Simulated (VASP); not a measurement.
# In at 2 levels of theory: results, times and hardware

The system is a crystal of composition In. A run at the r²SCAN level (8 atoms, 4×4×4 k mesh) took 4.5 min in VASP, with 1 MPI rank on an Intel Xeon 6975P-C (Granite Rapids). Every run below took under ten minutes.

Cell: 8 atoms, space group Pm-3n, edges of 5.981 Å, angles of 90°, 26.75 Å³ per atom. Single points, computed with VASP 6.6.1. Settings: a 4×4×4 k mesh; no spin polarisation.

| Method | Basis | Gap (eV) | Pressure (GPa) | Wall time | Hardware |
| --- | --- | --- | --- | --- | --- |
| PBEsol | PAW (In_d), 520 eV | none | −0.9 | 5.2 min | 1 MPI rank, Intel Xeon Platinum 8259CL (Cascade Lake) |
| r²SCAN | PAW (In_d), 550 eV | none | 0.4 | 4.5 min | 1 MPI rank, Intel Xeon 6975P-C (Granite Rapids) |

No cost ratio is given, since the runs differ in hardware and settings. The time of r²SCAN includes a first step with PBE, which took 48 s.

Each step of the r²SCAN run was launched with `mpirun -np 1 vasp_std > vasp.out`.

Each time is the wall time of a single run on a host shared with other jobs, which makes it rough. Results belong to these settings; their convergence is not shown here.
